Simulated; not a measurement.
What HF and r²SCAN cost for CH2ClSiSn

CH2ClSiSn (SMILES Cl[Si-]=[CH][SnH]) has 6 atoms, and is taken here with a charge of −1 and with spin multiplicity 1. A run at the r²SCAN-D4/def2-SVPD level (119 basis functions) finished in 2.4 s, on 2 threads of an Arm Neoverse V2. Every run below took under ten seconds.

Neighbour distances include: Sn–C 2.09 Å, Si–Cl 2.44 Å, Si–C 1.79 Å, Sn–H 1.88 Å. Single points, computed with an electronic-structure code. Hardware for each run: 2 threads of an Arm Neoverse V2.

Method     Basis                      Energy (hartree)  Wall time  Notes
r²SCAN-D4  def2-SVPD (119 functions)  −1003.09256       2.4 s      no search from other starts; core potential
HF         STO-3G (52 functions)      −6741.87170       0.42 s

No ratio is drawn from the two times, since the runs differ in settings.

The r²SCAN-D4/def2-SVPD run was launched with:
    dft run input.yaml --threads 2 --pin off --max-ram 4350MiB --events-out events.jsonl --progress --plain --runs-dir runs

Times are wall-clock times, each measured once on a host shared with other jobs, which makes it rough. The program was a development build of December 2026, and later builds may differ in speed. Unless noted, its times include a search for a lower state from other starts. Results belong to these settings; their convergence is not shown here.
